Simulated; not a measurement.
# CdB9: results and run times by method

CdB9 has 10 atoms, and is taken here with a charge of +1 and with spin multiplicity 1. A run at the PBE0-D4/def2-TZVP level (319 basis functions) needed 12 s, on 6 threads of an AMD EPYC, building on an earlier run. Every run below took under a minute.

Neighbour distances: Cd–B 2.21 Å, B–B 1.56 to 2.08 Å. Single points, run with an electronic-structure code. Settings: def2-TZVP (319 functions); no search from other starts; core potential; started from an earlier run. Hardware for each run: 6 threads of an AMD EPYC.
- PBE-D4: 6.5 s; energy −390.69077 hartree, HOMO–LUMO gap 1.97 eV
- PBE0-D4: 12 s; energy −390.70940 hartree, HOMO–LUMO gap 3.57 eV

No ratio is drawn from the two times, because of a start from an earlier run.

The PBE0-D4 run was launched with `dft run in.yaml --threads 6 --pin off --events-out ev --progress --plain --max-ram 7833MiB`.

Each time is the wall time of a single run on a shared host, where other jobs can slow it. The times of the program are those of a development build of December 2026. Results belong to these settings; their convergence is not shown here.
